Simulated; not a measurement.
# InN2H5O: results and run times by method

InN2H5O (SMILES [NH2][In]([NH2])[OH]) has 9 atoms, and is taken here as neutral and with spin multiplicity 3, which need not be its ground state. A run at the PBE0/def2-TZVPD level (215 basis functions) finished in 10 s, on 2 threads of an Intel Xeon 6975P-C (Granite Rapids). Every run below took under a minute.

Neighbour distances: In–O 2.00 Å, In–N 2.03 to 2.04 Å, O–H 0.96 Å, N–H 1.02 Å. Single point, computed with an electronic-structure code. Settings: def2-TZVPD (215 functions); unrestricted; core potential. PBE0 took 10 s on 2 threads of an Intel Xeon 6975P-C (Granite Rapids). Result: energy −377.63031 hartree.

Another geometry was used too. Neighbour distances: In–O 1.95 Å, In–N 2.05 to 2.06 Å, O–H 0.96 Å, N–H 1.01 to 1.02 Å. Single point, run with an electronic-structure code. Settings: def2-SVP (93 functions); unrestricted; no search from other starts; core potential. r²SCAN-D4 took 2.4 s on 2 threads of an Intel Xeon 6975P-C (Granite Rapids). Result: energy −377.56201 hartree.

The PBE0/def2-TZVPD run was launched with `dft run input.yaml --threads 2 --pin off --max-ram 5220MiB --events-out events.jsonl --progress --plain --runs-dir runs`.

Each time is the wall time of a single run on a host shared with other jobs, which makes it rough. The times of the program are those of a development build of December 2026. Unless noted, its times include a search for a lower state from other starts. The results hold for the settings shown, and need not be converged.
